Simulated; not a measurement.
# Timings for C2H4K: PBE, CCSD(T) and more

C2H4K has 7 atoms, and is taken here with a charge of +1 and with spin multiplicity 1. A run at the CCSD(T)/def2-TZVPPD level (178 basis functions) took 51 s, on 2 threads of an Arm Neoverse N1. Every run below took under a minute.

Neighbour distances: K–C 3.24 to 3.25 Å, C–C 1.33 Å, C–H 1.09 Å. Single points, computed with an electronic-structure code. Settings: def2-TZVPPD (178 functions). Each run used 2 threads of an Arm Neoverse N1.

| Method | Energy (hartree) | Correlation energy (hartree) | HOMO–LUMO gap (eV) | Wall time | Notes |
| --- | --- | --- | --- | --- | --- |
| PBE-D4 | −678.04746 | – | – | 3.5 s |  |
| r²SCAN-D4 | −678.29242 | – | – | 7.5 s |  |
| B3LYP-D4 | −678.40434 | – | – | 5.5 s |  |
| PBE0-D4 | −678.10926 | – | 7.42 | 4.2 s |  |
| ωB97M-V | −678.30796 | – | – | 17 s |  |
| CCSD(T) | −677.62637 | −0.54111 | – | 51 s | 7 frozen orbitals |

On like hardware and at like settings, r²SCAN-D4 took about 2.2 times as long as PBE-D4, ωB97M-V about 4.9 times and CCSD(T) about 15 times.

The CCSD(T) run was launched with `dft run in.yaml --threads 2 --pin off --events-out ev --progress --plain --max-ram 5222MiB`.

Times are wall-clock times, each measured once on a host shared with other jobs, which makes it rough. The program was a development build of December 2026, and later builds may differ in speed. Unless noted, its times include a search for a lower state from other starts. The results hold for the settings shown, and need not be converged.
